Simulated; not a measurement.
# C2H9InSi: results and run times by method

C2H9InSi (SMILES C[CH]([SiH3])[InH2]) has 13 atoms, and is taken here as neutral and with spin multiplicity 1. A run at the CCSD(T)/def2-TZVPP level (280 basis functions) finished in 5.2 min, on 4 threads of an Arm Neoverse V1. Every run below took under ten minutes.

Neighbour distances include: In–C 2.18 Å, Si–C 1.86 Å, C–C 1.53 Å, In–H 1.73 Å. Single points, run with an electronic-structure code. Settings: core potential. Hardware for each run: 4 threads of an Arm Neoverse V1.

| Method | Basis | Energy (hartree) | Correlation energy (hartree) | HOMO–LUMO gap (eV) | Dipole (D) | Wall time | Notes |
| --- | --- | --- | --- | --- | --- | --- | --- |
| LDA | def2-TZVPP (280 functions) | −558.96990 | – | 3.42 | – | 1.8 s |  |
| BLYP-D4 | def2-TZVPP (280 functions) | −561.16432 | – | 3.48 | – | 3.6 s |  |
| B97M-V | def2-TZVPP (280 functions) | −561.18832 | – | 3.84 | – | 13 s |  |
| r²SCAN-D4 | def2-TZVPP (280 functions) | −561.24557 | – | 4.04 | 1.10 | 7.0 s | also forces |
| HSE06-D4 | def2-TZVPP (280 functions) | −561.01995 | – | 4.63 | – | 4.7 s |  |
| PBE0-D4 | def2-TZVPP (280 functions) | −561.03445 | – | 5.38 | – | 4.3 s |  |
| ωB97X-V | def2-TZVPP (280 functions) | −561.16776 | – | 9.36 | – | 11 s |  |
| PBE-QIDH | def2-TZVPP (280 functions) | −560.72770 | – | – | – | 8.0 s | 11 frozen orbitals |
| MP2 | def2-QZVPP (536 functions) | −560.13675 | −1.00471 | – | – | 33 s | 11 frozen orbitals |
| RPA@PBE | def2-TZVPP (280 functions) | −560.37429 | −1.31593 | – | – | 9.0 s | 11 frozen orbitals |
| CCSD(T) | def2-TZVPP (280 functions) | −559.97959 | −0.86192 | – | – | 5.2 min | 11 frozen orbitals |

At the same numerical settings on the same kind of machine, PBE-QIDH/def2-TZVPP took about 4.6 times as long as LDA/def2-TZVPP, RPA@PBE/def2-TZVPP about 5.1 times and CCSD(T)/def2-TZVPP about 180 times. No ratio to LDA/def2-TZVPP is drawn for r²SCAN-D4/def2-TZVPP or MP2/def2-QZVPP, since the runs differ in settings.

The CCSD(T)/def2-TZVPP run was launched with `dft run in.yaml --threads 4 --pin off --events-out ev --progress --plain --max-ram 10444MiB`.

Each time is the wall time of a single run on a shared host, where other jobs can slow it. The times of the program are those of a development build of December 2026. Unless noted, its times include a search for a lower state from other starts. The results hold for the settings shown, and need not be converged.
